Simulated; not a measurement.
# C2H10Ge2S at 3 levels of theory: results, times and hardware

C2H10Ge2S (SMILES C[S][GeH2][GeH2][CH3]) has 15 atoms, and is taken here as neutral and with spin multiplicity 1. A run at the CCSD(T)/def2-SVP level (160 basis functions) took 38 s, on 4 threads of an Arm Neoverse V2. Every run below took under a minute.

Neighbour distances include: Ge–Ge 2.42 Å, Ge–S 2.24 Å, Ge–C 1.96 Å, C–S 1.83 Å. Single points, computed with an electronic-structure code. Hardware for each run: 4 threads of an Arm Neoverse V2.

| Method | Basis | Energy (hartree) | Correlation energy (hartree) | Wall time | Notes |
| --- | --- | --- | --- | --- | --- |
| MP2 | def2-TZVPP (340 functions) | −4630.95660 | −1.06132 | 8.4 s | 25 frozen orbitals |
| CCSD(T) | def2-SVP (160 functions) | −4630.11621 | −0.97786 | 38 s | 25 frozen orbitals |

No ratio is drawn from the two times, since the runs differ in settings.

Another geometry was used too. Neighbour distances include: Ge–Ge 2.42 Å, Ge–S 2.21 Å, Ge–C 1.97 Å, C–S 1.83 Å. Single point, run with an electronic-structure code. Settings: def2-SVP (160 functions); no search from other starts. r²SCAN-D4 took 2.0 s on 4 threads of an Arm Neoverse V2. Result: energy −4633.65901 hartree.

The CCSD(T)/def2-SVP run was launched with `dft run input.yaml --threads 4 --pin off --max-ram 7830MiB --events-out events.jsonl --progress --plain --runs-dir runs`.

Each time is the wall time of a single run on a shared host, where other jobs can slow it. The program was a development build of December 2026, and later builds may differ in speed. Unless noted, its times include a search for a lower state from other starts. The results hold for the settings shown, and need not be converged.
